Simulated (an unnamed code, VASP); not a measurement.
# The cost of calculations on MgCu2Br4

The system is a crystal of composition MgCu2Br4. A relaxation of cell and atoms at the r²SCAN+rVV10 level (7 atoms, 6×6×6 k mesh) needed 36 s in the unnamed code, on 4 threads of an Intel Xeon 6975P-C (Granite Rapids).

Starting cell: 7 atoms, space group I-42m, edges of 6.831 Å, angles of 131.2°, 131.2° and 71.5°, 25.23 Å³ per atom. Relaxation of cell and atoms, run with the unnamed code. Settings: plane waves to 500 eV with PAW; a 6×6×6 k mesh; no spin polarisation. r²SCAN+rVV10 took 36 s on 4 threads of an Intel Xeon 6975P-C (Granite Rapids). Result: relaxed volume 25.28 Å³/atom, gap 1.88 eV.

The cell is the same as at the start above. Single point with forces, stress and fields on a grid, computed with VASP 6.6.1. Settings: plane waves to 600 eV with PAW (Br, Cu, Mg); a 6×6×6 k mesh; no spin polarisation; PBEsol. Result: gap 1.41 eV, pressure 0.0 GPa, largest force 0.019 eV/Å.

The r²SCAN+rVV10 run was launched with `dft run input.yaml --threads 4 --pin off --max-ram 4608MiB --backend cpu --events-out ev --progress --plain --runs-dir out`.

Times are wall-clock times, each measured once on a shared host, where other jobs can slow it. The unnamed code was a development build of December 2026, and later builds may differ in speed. Gaps are read on the k mesh, which can miss the band edges. The results hold for the settings shown, and need not be converged.
